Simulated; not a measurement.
# How long does r²SCAN take for AlSiNH5ClF?

AlSiNH5ClF has 10 atoms, and is taken here with a charge of +1 and with spin multiplicity 1. A run at the r²SCAN-D4/def2-SVP level (107 basis functions) needed 1.6 s, on 2 threads of an Intel Xeon 6975P-C (Granite Rapids). Every run below took under ten seconds.

Neighbour distances include: Al–Cl 2.00 Å, Al–F 1.72 Å, Si–N 1.68 Å, Si–H 1.44 to 1.45 Å. No bond of normal length joins AlHClF and SiNH4, which come within 2.27 Å. Single points, computed with an electronic-structure code. Each run used 2 threads of an Intel Xeon 6975P-C (Granite Rapids).
- r²SCAN-D4 (def2-SVP, 107 functions; no search from other starts): 1.6 s; energy −1149.02751 hartree, HOMO–LUMO gap 5.52 eV
- HF (STO-3G, 42 functions): 0.24 s; energy −1133.86693 hartree

No ratio is drawn from the two times, since the runs differ in settings.

The r²SCAN-D4/def2-SVP run was launched with `dft run input.yaml --threads 2 --pin off --max-ram 4350MiB --events-out events.jsonl --progress --plain --runs-dir runs`.

Each time is the wall time of a single run on a host shared with other jobs, which makes it rough. The program was a development build of December 2026, and later builds may differ in speed. Unless noted, its times include a search for a lower state from other starts. Results belong to these settings; their convergence is not shown here.
